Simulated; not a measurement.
# Si2HOF2: results and run times by method

Si2HOF2 (SMILES F[SiH](F)[O+]=[Si]) has 6 atoms, and is taken here with a charge of +1 and with spin multiplicity 1. A run at the MP2/def2-TZVPP level (191 basis functions) took 1.9 s, on 2 threads of an Intel Xeon 6975P-C (Granite Rapids). Every run below took under ten seconds.

Neighbour distances: Si–F 1.58 Å, Si–O 1.56 to 1.73 Å, Si–H 1.45 Å. Single points, computed with an electronic-structure code. Each one ran with 2 threads of an Intel Xeon 6975P-C (Granite Rapids).

| Method | Basis | Energy (hartree) | Correlation energy (hartree) | HOMO–LUMO gap (eV) | Wall time | Notes |
| --- | --- | --- | --- | --- | --- | --- |
| PBE0 | def2-TZVPD (215 functions) | −854.03420 | – | 7.14 | 5.1 s | also forces |
| MP2 | def2-TZVPP (191 functions) | −853.20079 | −0.90943 | – | 1.9 s | 13 frozen orbitals |
| CCSD(T) | def2-SVP (83 functions) | −852.44894 | −0.73716 | – | 1.6 s | 13 frozen orbitals |

No ratio to PBE0/def2-TZVPD is drawn for MP2/def2-TZVPP or CCSD(T)/def2-SVP, since the runs differ in settings.

Another geometry was used too. Neighbour distances: Si–F 1.57 Å, Si–O 1.54 to 1.72 Å, Si–H 1.43 Å. Single point, run with an electronic-structure code. Settings: def2-SVP (83 functions); no search from other starts. r²SCAN-D4 took 0.64 s on 2 threads of an Intel Xeon 6975P-C (Granite Rapids). Result: energy −853.80536 hartree, HOMO–LUMO gap 5.62 eV.

The MP2/def2-TZVPP run was launched with `dft run input.yaml --threads 2 --pin off --max-ram 4350MiB --events-out events.jsonl --progress --plain --runs-dir runs`.

Each time is the wall time of a single run on a host shared with other jobs, which makes it rough. The program was a development build of December 2026, and later builds may differ in speed. Unless noted, its times include a search for a lower state from other starts. The results hold for the settings shown, and need not be converged.
